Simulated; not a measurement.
# GaAl3As4 at 2 levels of theory: results, times and hardware

The system is a periodic cell of composition GaAl3As4. A run at the HSE06 level (64 atoms, 1×1×1 k mesh) took 40 s, on one NVIDIA GB300 GPU and 8 threads of an Arm Neoverse V2. Every run below took under a minute.

Cell: 64 atoms, space group P1, edges of 11.342 Å, angles of 90°, 22.80 Å³ per atom. Single point with forces, populations and analysis of states, run with an electronic-structure code. Settings: plane waves to 420 eV with PAW; a 1×1×1 k mesh; no spin polarisation. HSE06 took 40 s on one NVIDIA GB300 GPU and 8 threads of an Arm Neoverse V2. Result: gap 2.08 eV, largest force 0.070 eV/Å.

Starting cell: 64 atoms, space group P1, edges of 11.341 Å, angles of 90°, 22.79 Å³ per atom. Relaxation of the atoms and part of the cell, computed with an electronic-structure code. Further output: populations. Settings: plane waves to 420 eV with PAW; a 1×1×1 shifted k mesh; no spin polarisation; symmetry off. PBEsol took 8.8 s on one NVIDIA GB300 GPU and 8 threads of an Arm Neoverse V2. Result: relaxed volume 22.80 Å³/atom, gap 1.88 eV.

The HSE06 run was launched with `dft run in.yaml --threads 8 --pin off --max-ram 76000MiB --runs-dir r --events-out ev --progress --plain --backend cuda --devices 0,`.

Each time is the wall time of a single run on a host shared with other jobs, which makes it rough. Other jobs may have used the GPU too. The program was a development build of December 2026, and later builds may differ in speed. Gaps are read on the k mesh, which can miss the band edges. Results belong to these settings; their convergence is not shown here.
